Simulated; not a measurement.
# CHClSi2: results and run times by method

CHClSi2 has 5 atoms, and is taken here as neutral and with spin multiplicity 1. A run at the CCSD(T)/def2-TZVPP level (171 basis functions) took 26 s, on 2 threads of an Arm Neoverse V1.

Neighbour distances: Si–C 1.69 Å, Cl–H 1.31 Å. No bond of normal length joins HCl and CSi2, which come within 1.97 Å. Single points, computed with an electronic-structure code. Settings: def2-TZVPP (171 functions). Hardware for each run: 2 threads of an Arm Neoverse V1.
- PBE-D4: 1.6 s; energy −1077.30477 hartree
- r²SCAN-D4: 4.0 s; energy −1077.71453 hartree
- B3LYP-D4: 2.4 s; energy −1077.89414 hartree
- PBE0-D4: 3.0 s; energy −1077.38475 hartree, HOMO–LUMO gap 4.68 eV
- ωB97M-V: 8.0 s; energy −1077.76033 hartree
- CCSD(T) (16 frozen orbitals): 26 s; energy −1076.36226 hartree, correlation energy −0.61896 hartree

At the same numerical settings on the same kind of machine, r²SCAN-D4 took about 2.4 times as long as PBE-D4, ωB97M-V about 4.9 times and CCSD(T) about 15 times.

The CCSD(T) run was launched with `dft run in.yaml --threads 2 --pin off --events-out ev --progress --plain --max-ram 4352MiB`.

Each time is the wall time of a single run on a host shared with other jobs, which makes it rough. The times of the program are those of a development build of December 2026. Unless noted, its times include a search for a lower state from other starts. The results hold for the settings shown, and need not be converged.
